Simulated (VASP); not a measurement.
# How long does HSE06 take for SnBi2Sb2?

The system is a crystal of composition SnBi2Sb2. A run at the HSE06 level (10 atoms, 2×2×2 k mesh) took 19 min in VASP, with 4 MPI ranks on an Intel Xeon Platinum 8488C (Sapphire Rapids).

Cell: 10 atoms, space group Ibam, edges of 6.824, 8.819 and 8.819 Å, angles of 70.7°, 112.8° and 67.2°, 37.25 Å³ per atom. Single points with forces and stress, run with VASP 6.6.1. Settings: no spin polarisation.
- PBE (plane waves to 520 eV with PAW (Bi_d, Sb, Sn_d); 4×4×4 mesh): 8.3 min with 1 MPI rank on an Intel Xeon Platinum 8488C (Sapphire Rapids); no gap, pressure 7.3 GPa, largest force 6.384 eV/Å
- HSE06 (plane waves to 400 eV with PAW (Bi_d, Sb, Sn_d); 2×2×2 mesh; PRECFOCK = Fast): 19 min with 4 MPI ranks on an Intel Xeon Platinum 8488C (Sapphire Rapids); no gap, pressure 5.8 GPa, largest force 6.276 eV/Å

No cost ratio is given, since the runs differ in hardware and settings. The forces show that the atoms are well away from equilibrium. The time of HSE06 includes a first step with PBE, which took 27 s.

Each step of the HSE06 run was launched with `mpirun -np 4 vasp_std > vasp.out`.

Each time is the wall time of a single run on a shared host, where other jobs can slow it. The 2×2×2 mesh is coarse, and a denser one would cost more. The results hold for the settings shown, and need not be converged.
